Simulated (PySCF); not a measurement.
# What PBE and B3LYP cost for CH7B2P

CH7B2P (SMILES BCBP) has 11 atoms, and is taken here as neutral and with spin multiplicity 1. An NMR calculation at the B3LYP/pcSseg-2 level (249 basis functions) needed 23 s in PySCF, on 1 thread of an Arm Neoverse V1. Every run below took under a minute.

Neighbour distances include: B–P 1.88 Å, B–C 1.55 to 1.57 Å, P–H 1.42 Å, C–H 1.10 to 1.11 Å. NMR calculations, run with PySCF 2.14.0 (with in-house routines). Settings: pcSseg-2 (249 functions); density fitting. Each one ran with 1 thread of an Arm Neoverse V1.

| Method | Mean C shielding (ppm) | Mean H shielding (ppm) | HOMO–LUMO gap (eV) | Wall time |
| --- | --- | --- | --- | --- |
| BP86 | 113.2 | 25.65 | 3.41 | 34 s |
| PBE | 112.4 | 25.53 | 3.38 | 32 s |
| B3LYP | 118.5 | 26.03 | 4.93 | 23 s |
| PBE0 | 122.8 | 25.74 | 5.32 | 23 s |
| WP04 | 121.6 | 26.91 | 4.60 | 23 s |

With matching settings and hardware, PBE0 took about 0.70 times as long as PBE. A ratio under one can come from fewer iterations or a quieter host.

Each time is the wall time of a single run on a host shared with other jobs, which makes it rough. Results belong to these settings; their convergence is not shown here.
